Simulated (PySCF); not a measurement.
# The cost of calculations on C7H9N

C7H9N (SMILES CC#CC1CC=NC1) has 17 atoms, and is taken here as neutral and with spin multiplicity 1. An NMR calculation at the PBE0/pcSseg-1 level (181 basis functions) finished in 64 s in PySCF, on 1 thread of an AMD EPYC 7571. Every run below took under five minutes.

Neighbour distances: C–N 1.26 to 1.44 Å, C–C 1.20 to 1.56 Å, C–H 1.08 to 1.09 Å. NMR calculations, computed with PySCF 2.14.0 (with in-house routines). Settings: pcSseg-1 (181 functions); density fitting. Hardware for each run: 1 thread of an AMD EPYC 7571.
- PBE0 (also field gradients and fields on a grid): 64 s; mean C shielding 115.5 ppm, mean H shielding 28.30 ppm, HOMO–LUMO gap 7.12 eV
- WP04 (continuum solvent, acetone): 46 s; mean C shielding 103.4 ppm, mean H shielding 28.53 ppm, HOMO–LUMO gap 6.04 eV

No ratio is drawn from the two times, since the runs differ in settings.

Each time is the wall time of a single run on a shared host, where other jobs can slow it. Results belong to these settings; their convergence is not shown here.
